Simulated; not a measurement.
What r²SCAN and PBE0 cost for CH5BCl2Si

CH5BCl2Si (SMILES ClBC[SiH2]Cl) has 10 atoms, and is taken here as neutral and with spin multiplicity 3, which need not be its ground state. A run at the PBE0/def2-TZVPD level (254 basis functions) needed 14 s, on 2 threads of an Intel Xeon 6975P-C (Granite Rapids). Every run below took under a minute.

Neighbour distances include: Si–Cl 2.07 Å, B–Cl 1.76 Å, Si–C 1.88 Å, B–C 1.55 Å. Single point, run with an electronic-structure code. Settings: def2-TZVPD (254 functions); unrestricted. PBE0 took 14 s on 2 threads of an Intel Xeon 6975P-C (Granite Rapids). Result: energy −1275.32306 hartree.

Another geometry was used too. Neighbour distances include: Si–Cl 2.01 Å, B–Cl 1.70 Å, Si–C 1.92 Å, B–C 1.56 Å. Single point, computed with an electronic-structure code. Settings: def2-SVP (107 functions); unrestricted; no search from other starts. r²SCAN-D4 took 1.9 s on 2 threads of an Intel Xeon 6975P-C (Granite Rapids). Result: energy −1275.22161 hartree.

The PBE0/def2-TZVPD run was launched with:
    dft run input.yaml --threads 2 --pin off --max-ram 4350MiB --events-out events.jsonl --progress --plain --runs-dir runs

Times are wall-clock times, each measured once on a host shared with other jobs, which makes it rough. The times of the program are those of a development build of December 2026. Unless noted, its times include a search for a lower state from other starts. Results belong to these settings; their convergence is not shown here.
